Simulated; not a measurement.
# What PBE and CCSDT(Q) cost for CH4Ge

CH4Ge has 6 atoms, and is taken here as neutral and with spin multiplicity 5, which need not be its ground state. A run at the CCSDT(Q)/cc-pVDZ level (61 basis functions) needed 2.5 min, on 1 thread of an Arm Neoverse V2. Every run below took under five minutes.

Neighbour distances: Ge–C 1.92 Å, Ge–H 1.55 Å, C–H 1.08 to 1.09 Å. Single points, run with an electronic-structure code. Each one ran with 1 thread of an Arm Neoverse V2.

| Method | Basis | Energy (hartree) | Correlation energy (hartree) | Wall time | Notes |
| --- | --- | --- | --- | --- | --- |
| PBE | cc-pVDZ (61 functions) | −2116.69076 | – | 15 s | unrestricted |
| r²SCAN | cc-pVDZ (61 functions) | −2117.03284 | – | 41 s | unrestricted |
| HF | cc-pVDZ (61 functions) | −2115.14580 | – | 4.3 s | unrestricted |
| B3LYP | cc-pVDZ (61 functions) | −2117.11146 | – | 9.5 s | unrestricted |
| PBE0 | cc-pVDZ (61 functions) | −2116.74726 | – | 12 s | unrestricted |
| ωB97M-V | cc-pVDZ (61 functions) | −2116.89492 | – | 46 s | unrestricted |
| PBE-QIDH | cc-pVDZ (61 functions) | −2116.33345 | – | 11 s | 15 frozen orbitals; unrestricted |
| MP2 | def2-mTZVP (67 functions) | −2115.35150 | −0.17672 | 11 s | 15 frozen orbitals; restricted open-shell |
| RPA@PBE | cc-pVDZ (61 functions) | −2115.50611 | −0.39699 | 18 s | 15 frozen orbitals; unrestricted |
| CCSD(T) | cc-pVDZ (61 functions) | −2115.37971 | −0.23392 | 57 s | 15 frozen orbitals; unrestricted |
| CCSDT(Q) | cc-pVDZ (61 functions) | −2115.38163 | −0.23582 | 2.5 min | 15 frozen orbitals; unrestricted |

No ratio to PBE/cc-pVDZ is drawn for the higher levels, because of different settings or searches for a lower state. CCSDT(Q)/cc-pVDZ lies 1.92 millihartree below CCSD(T)/cc-pVDZ.

The CCSDT(Q)/cc-pVDZ run was launched with `dft run in.yaml --threads 1 --pin off --events-out ev --progress --plain --max-ram 2393MiB`.

Times are wall-clock times, each measured once on a shared host, where other jobs can slow it. The program was a development build of December 2026, and later builds may differ in speed. Unless noted, its times include a search for a lower state from other starts. Results belong to these settings; their convergence is not shown here.
